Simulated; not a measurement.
# The cost of calculations on BGeHO

BGeHO has 4 atoms, and is taken here as neutral and with spin multiplicity 1. A run at the CCSDT(Q)/cc-pVTZ level (117 basis functions) needed 3.6 min, on one NVIDIA H100 GPU and 2 threads of an AMD EPYC 7R13 (Zen 3). Every run below took under five minutes.

Neighbour distances: Ge–O 1.64 Å, B–Ge 2.02 Å, Ge–H 1.54 Å. Single points, computed with an electronic-structure code.

| Method | Basis | Energy (hartree) | Correlation energy (hartree) | Dipole (D) | Wall time | Hardware | Notes |
| --- | --- | --- | --- | --- | --- | --- | --- |
| LDA | cc-pVTZ (117 functions) | −2173.57310 | – | – | 14 s | 1 thread, AMD EPYC 7R13 (Zen 3) | unrestricted |
| PBE | cc-pVTZ (117 functions) | −2177.12775 | – | – | 26 s | 1 thread, AMD EPYC 7R13 (Zen 3) | unrestricted |
| r²SCAN | cc-pVTZ (117 functions) | −2177.49678 | – | 3.07 | 59 s | 1 thread, AMD EPYC 7R13 (Zen 3) | unrestricted; also forces |
| HF | cc-pVTZ (117 functions) | −2175.38624 | – | – | 48 s | 1 thread, AMD EPYC 7R13 (Zen 3) | unrestricted |
| B3LYP | cc-pVTZ (117 functions) | −2177.60613 | – | – | 16 s | 1 thread, AMD EPYC 7R13 (Zen 3) | unrestricted |
| PBE0 | cc-pVTZ (117 functions) | −2177.17315 | – | 3.21 | 18 s | 1 thread, AMD EPYC 7R13 (Zen 3) | unrestricted; also forces |
| ωB97M-V | cc-pVTZ (117 functions) | −2177.40192 | – | 3.09 | 56 s | 1 thread, AMD EPYC 7R13 (Zen 3) | unrestricted; also forces |
| B2PLYP | cc-pVTZ (117 functions) | −2177.07380 | – | – | 35 s | 1 thread, AMD EPYC 7R13 (Zen 3) | 16 frozen orbitals; unrestricted |
| MP2 | cc-pVDZ (60 functions) | −2175.59003 | −0.31040 | – | 17 s | 1 thread, Arm Neoverse V1 | 11 frozen orbitals; unrestricted; also forces |
| RPA@PBE | cc-pVTZ (117 functions) | −2176.02201 | −0.69908 | – | 32 s | 1 thread, AMD EPYC 7R13 (Zen 3) | 16 frozen orbitals; unrestricted |
| MRCISD+Q(8,8) | cc-pVDZ (60 functions) | −2175.63988 | – | – | 36 s | 1 thread, Arm Neoverse V1 | frozen core |
| CCSD(T) | cc-pVTZ (117 functions) | −2175.82934 | −0.44338 | – | 34 s | 1 × NVIDIA H100 + 2 threads, AMD EPYC 7R13 (Zen 3) | 16 frozen orbitals; unrestricted; also forces |
| CCSDT(Q) | cc-pVTZ (117 functions) | −2175.83334 | −0.44738 | – | 3.6 min | 1 × NVIDIA H100 + 2 threads, AMD EPYC 7R13 (Zen 3) | 16 frozen orbitals; unrestricted |

No ratio to PBE/cc-pVTZ is drawn for the higher levels, because of different hardware or settings or searches for a lower state. ⟨S²⟩ of the unrestricted determinant reaches 1.14, against 0.00 for a pure spin state. CCSDT(Q)/cc-pVTZ lies 4.00 millihartree below CCSD(T)/cc-pVTZ. The T1 diagnostic reaches 0.093, so coupled cluster is less dependable here than usual.

The CCSDT(Q)/cc-pVTZ run was launched with `dft run in.yaml --threads 2 --pin off --events-out ev --progress --plain --max-ram 24576MiB --backend cuda --devices 0, --max-vram 18GiB`.

Times are wall-clock times, each measured once on a host shared with other jobs, which makes it rough. Other jobs may have used the GPU too. The times of the program are those of a development build of December 2026. Unless noted, its times include a search for a lower state from other starts. Results belong to these settings; their convergence is not shown here.
